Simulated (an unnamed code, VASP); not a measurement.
Ti3Pt9 at 2 levels of theory: results, times and hardware

The system is a slab of composition Ti3Pt9. A relaxation of the atoms at the r²SCAN level (12 atoms, 9×9×1 k mesh) took 74 s in the unnamed code, on 4 threads of an AMD EPYC 9R45 (Zen 5).

Starting cell: 12 atoms, edges of 5.544, 5.544 and 18.527 Å, angles of 90°, 90° and 120°. Relaxation of the atoms, computed with the unnamed code. Further output: fields on a grid. Settings: plane waves to 500 eV with PAW (an earlier set); a 9×9×1 k mesh; no spin polarisation. r²SCAN took 74 s on 4 threads of an AMD EPYC 9R45 (Zen 5). Result: no gap.

Another structure of this composition, at the start: 12 atoms, edges of 5.583, 5.583 and 18.558 Å, angles of 90°, 90° and 120°. Relaxation of the atoms, run with VASP 6.6.1. Settings: plane waves to 450 eV with PAW (Pt, Ti_sv); a 9×9×1 k mesh; no spin polarisation; PBE, with 1 MPI rank on an AMD EPYC (Zen 5). Result: no gap.

The r²SCAN run was launched with:
    dft run input.yaml --threads 4 --pin off --max-ram 10240MiB --backend cpu --events-out ev --progress --plain --runs-dir out

Each time is the wall time of a single run on a shared host, where other jobs can slow it. The times of the unnamed code are those of a development build of December 2026. Results belong to these settings; their convergence is not shown here.
